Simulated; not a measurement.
# Timings for GeSi3H: HF and r²SCAN

GeSi3H (SMILES [H].[Si]1[Si]2[Si][Ge]12) has 5 atoms, and is taken here as neutral and with spin multiplicity 2. A run at the r²SCAN-D4/def2-SVP level (91 basis functions) finished in 7.2 s, on 2 threads of an AMD EPYC 7R43 (Zen 3). Every run below took under ten seconds.

Neighbour distances: Ge–Si 2.65 to 2.66 Å, Si–Si 2.24 to 2.25 Å. No bond of normal length joins GeSi3 and H, which come within 2.08 Å. Single points, computed with an electronic-structure code. Settings: unrestricted. Each one ran with 2 threads of an AMD EPYC 7R43 (Zen 3).
- r²SCAN-D4 (def2-SVP, 91 functions; no search from other starts): 7.2 s; energy −2945.32483 hartree
- HF (STO-3G, 46 functions): 2.9 s; energy −2908.86270 hartree

No ratio is drawn from the two times, since the runs differ in settings. ⟨S²⟩ of the unrestricted determinant reaches 1.17, against 0.75 for a pure spin state.

The r²SCAN-D4/def2-SVP run was launched with `dft run input.yaml --threads 2 --pin off --max-ram 4350MiB --events-out events.jsonl --progress --plain --runs-dir runs`.

Times are wall-clock times, each measured once on a shared host, where other jobs can slow it. The program was a development build of December 2026, and later builds may differ in speed. Unless noted, its times include a search for a lower state from other starts. Results belong to these settings; their convergence is not shown here.
